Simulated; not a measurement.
# Ga48CN46 at 2 levels of theory: results, times and hardware

The system is a supercell of composition Ga48CN46. A run at the HSE06 level (95 atoms, 1×1×1 shifted k mesh) took 38 s, on one NVIDIA GB200 GPU and 8 threads of an Arm Neoverse V2. Every run below took under a minute.

Cell: 95 atoms, edges of 9.548, 11.025 and 10.371 Å, angles of 90°, 11.49 Å³ per atom. Single point with forces, populations and analysis of states, run with an electronic-structure code. Settings: plane waves to 420 eV with PAW; a 1×1×1 shifted k mesh; no spin polarisation; symmetry off. HSE06 took 38 s on one NVIDIA GB200 GPU and 8 threads of an Arm Neoverse V2. Result: gap 3.69 eV, largest force 0.198 eV/Å.

Starting cell: 95 atoms, edges of 9.548, 11.025 and 10.371 Å, angles of 90°, 11.49 Å³ per atom. Its atoms' positions may differ from those above. Relaxation of the atoms, run with an electronic-structure code. Further output: populations. Settings: plane waves to 420 eV with PAW; a 1×1×1 shifted k mesh; no spin polarisation; symmetry off. PBEsol took 6.9 s on one NVIDIA GB200 GPU and 8 threads of an Arm Neoverse V2. Result: gap 2.62 eV.

The HSE06 run was launched with `dft run in.yaml --threads 8 --pin off --max-ram 118750MiB --runs-dir r --events-out ev --progress --plain --backend cuda --devices 0, --max-vram 170GiB`.

Times are wall-clock times, each measured once on a shared host, where other jobs can slow it. Other jobs may have used the GPU too. The times of the program are those of a development build of December 2026. Gaps lie between the cell's highest filled and lowest empty level on the k mesh. Some runs may not have reached the lowest state. The results hold for the settings shown, and need not be converged.
